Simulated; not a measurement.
# The cost of calculations on Sn3Si3

Sn3Si3 has 6 atoms, and is taken here as neutral and with spin multiplicity 3, which need not be its ground state. A run at the CCSD(T)/def2-SVP level (132 basis functions) needed 76 s, on 4 threads of an Intel Xeon Platinum 8259CL (Cascade Lake), building on an earlier run.

Neighbour distances: Sn–Sn 3.10 Å, Sn–Si 2.75 to 2.88 Å, Si–Si 2.42 Å. Single points, run with an electronic-structure code. Settings: unrestricted; no search from other starts. Hardware for each run: 4 threads of an Intel Xeon Platinum 8259CL (Cascade Lake).

| Method | Basis | Energy (hartree) | Correlation energy (hartree) | Wall time | Notes |
| --- | --- | --- | --- | --- | --- |
| PBE-D4 | def2-TZVP (261 functions) | −1511.10154 | – | 8.0 s | core potential; started from an earlier run |
| r²SCAN-D4 | def2-TZVP (261 functions) | −1511.67194 | – | 19 s | core potential; started from an earlier run |
| HF | STO-3G (108 functions) | −18746.60989 | – | 7.5 s |  |
| PBE0-D4 | def2-TZVP (261 functions) | −1511.17959 | – | 24 s | core potential; started from an earlier run |
| B2PLYP | def2-TZVP (261 functions) | −1510.51585 | – | 24 s | 27 frozen orbitals; core potential; started from an earlier run |
| MP2 | def2-TZVP (261 functions) | −1508.20917 | −1.31633 | 27 s | 27 frozen orbitals; core potential; started from an earlier run |
| CCSD(T) | def2-SVP (132 functions) | −1507.21915 | −0.64698 | 76 s | 27 frozen orbitals; core potential; started from an earlier run |

No ratio to PBE-D4/def2-TZVP is drawn for the higher levels, because of different settings or a start from an earlier run.

The CCSD(T)/def2-SVP run was launched with `dft run in.yaml --threads 4 --pin off --events-out ev --progress --plain --max-ram 4787MiB`.

Each time is the wall time of a single run on a host shared with other jobs, which makes it rough. The times of the program are those of a development build of December 2026. Results belong to these settings; their convergence is not shown here.
